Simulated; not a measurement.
# How long does PBE0 take for CH6NS?

CH6NS (SMILES [NH3+]CS) has 9 atoms, and is taken here with a charge of +1 and with spin multiplicity 3, which need not be its ground state. A run at the PBE0/def2-TZVPD level (174 basis functions) took 14 s, on 1 thread of an AMD EPYC (Zen 3). Every run below took under a minute.

Neighbour distances include: C–S 1.79 Å, C–N 1.51 Å, S–H 1.35 Å, N–H 1.03 Å. Single point, computed with an electronic-structure code. Settings: def2-TZVPD (174 functions); unrestricted. PBE0 took 14 s on 1 thread of an AMD EPYC (Zen 3). Result: energy −494.00515 hartree.

Another geometry was used too. Neighbour distances include: C–S 1.85 Å, C–N 1.48 Å, S–H 1.33 Å, N–H 1.03 Å. Single point, run with an electronic-structure code. Settings: def2-SVP (76 functions); unrestricted; no search from other starts. r²SCAN-D4 took 8.7 s on 1 thread of an AMD EPYC (Zen 3). Result: energy −493.92933 hartree.

The PBE0/def2-TZVPD run was launched with `dft run input.yaml --threads 1 --pin off --max-ram 2610MiB --events-out events.jsonl --progress --plain --runs-dir runs`.

Each time is the wall time of a single run on a shared host, where other jobs can slow it. The times of the program are those of a development build of December 2026. Unless noted, its times include a search for a lower state from other starts. The results hold for the settings shown, and need not be converged.
